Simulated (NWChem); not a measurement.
# Timings for CH6B2N: PBE, PBE0 and more

CH6B2N (SMILES BNB[CH2]) has 10 atoms, and is taken here as neutral and with spin multiplicity 2. A run at the PBE0/def2-SVP level (86 basis functions) needed 45 s in NWChem, on 1 thread of an AMD EPYC 9R45 (Zen 5). Every run below took under five minutes.

Neighbour distances include: B–N 1.40 to 1.43 Å, B–C 1.51 Å, N–H 1.01 Å, C–H 1.08 Å. Single points with forces, run with NWChem 7.3.0. Settings: unrestricted.

| Method | Basis | Energy (hartree) | Dipole (D) | Wall time | Hardware | Notes |
| --- | --- | --- | --- | --- | --- | --- |
| PBE | STO-3G (26 functions) | −144.13630 | 0.69 | 22 s | 1 thread, Intel Xeon Platinum 8488C (Sapphire Rapids) |  |
| HF | def2-SVP (86 functions) | −145.10345 | 0.54 | 12 s | 1 thread, AMD EPYC 9R45 (Zen 5) |  |
| B3LYP | 6-31G* (72 functions) | −146.18069 | 0.55 | 62 s | 1 thread, Intel Xeon Platinum 8488C (Sapphire Rapids) | Cartesian functions |
| PBE0 | def2-SVP (86 functions) | −145.87095 | 0.56 | 45 s | 1 thread, AMD EPYC 9R45 (Zen 5) |  |

No ratio to PBE/STO-3G is drawn for B3LYP/6-31G* or PBE0/def2-SVP, since the runs differ in hardware or settings.

The PBE0/def2-SVP run was launched with `python run.py`.

Times are wall-clock times, each measured once on a shared host, where other jobs can slow it. Results belong to these settings; their convergence is not shown here.
